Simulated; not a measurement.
Timings for TiS3: PBE, G₀W₀@HSE06 and more

The system is a crystal of composition TiS3. A run at the G₀W₀@HSE06 level (8 atoms, 4×4×2 k mesh) took 66 s, on one NVIDIA H100 GPU and 2 threads of an AMD EPYC 7R13 (Zen 3). Every run below took under five minutes.

Cell: 8 atoms, space group P2_1/m, edges of 4.948, 3.379 and 8.748 Å, angles of 90°, 97.6° and 90°, 18.12 Å³ per atom. Single points, computed with an electronic-structure code. Settings: no spin polarisation.

Method       Basis        k mesh  Gap (eV)  Pressure (GPa)  Largest force (eV/Å)  Wall time  Hardware                                            Notes
PBE+U        PAW, 420 eV  4×6×3   0.55      3.3             1.026                 11 s       2 threads, Arm Neoverse V1                          U = 3 eV on Ti; also forces, stress and fields on a grid
r²SCAN       PAW, 500 eV  6×8×4   0.54      0.6             1.429                 17 s       2 threads, AMD EPYC 7R13 (Zen 3)                    also forces, stress and bands on a path
HSE06        PAW, 420 eV  4×6×2   1.12      −1.3            1.762                 58 s       1 × NVIDIA H100 + 2 threads, AMD EPYC 7R13 (Zen 3)  also forces, stress, bands on a path and fields on a grid
PBE0         PAW, 420 eV  4×6×2   1.81      −1.4            1.823                 43 s       1 × NVIDIA H100 + 2 threads, AMD EPYC 7R13 (Zen 3)  also forces, stress and bands on a path
G₀W₀@HSE06   PAW, 420 eV  4×4×2   1.20      –               –                     66 s       1 × NVIDIA H100 + 2 threads, AMD EPYC 7R13 (Zen 3)  329 empty bands; screening to 100 eV; contour deformation
G₀W₀@PBEsol  PAW, 420 eV  4×4×2   0.82      –               –                     24 s       1 × NVIDIA H100 + 2 threads, AMD EPYC 7R13 (Zen 3)  329 empty bands; screening to 100 eV; contour deformation

No ratio to PBE+U is drawn for the higher levels, since the runs differ in hardware and settings. The 1.20 eV of G₀W₀@HSE06 is a quasiparticle gap; its starting point has 1.12 eV. The forces show that the atoms are well away from equilibrium.

Starting cell: 8 atoms, space group P2_1/m, edges of 5.079, 3.575 and 9.059 Å, angles of 90°, 97.4° and 90°, 20.39 Å³ per atom. Relaxation of cell and atoms, computed with an electronic-structure code. Settings: plane waves to 500 eV with PAW; a 4×6×2 k mesh; no spin polarisation. r²SCAN took 42 s on 2 threads of an Intel Xeon Platinum 8259CL (Cascade Lake). Result: relaxed volume 19.30 Å³/atom, gap 0.49 eV.

The r²SCAN (relaxation) run was launched with:
    dft run input.yaml --threads 2 --pin off --max-ram 5120MiB --backend cpu --events-out ev --progress --plain --runs-dir out

Times are wall-clock times, each measured once on a shared host, where other jobs can slow it. Other jobs may have used the GPU too. The program was a development build of December 2026, and later builds may differ in speed. Gaps are read on the k mesh, which can miss the band edges. The results hold for the settings shown, and need not be converged.
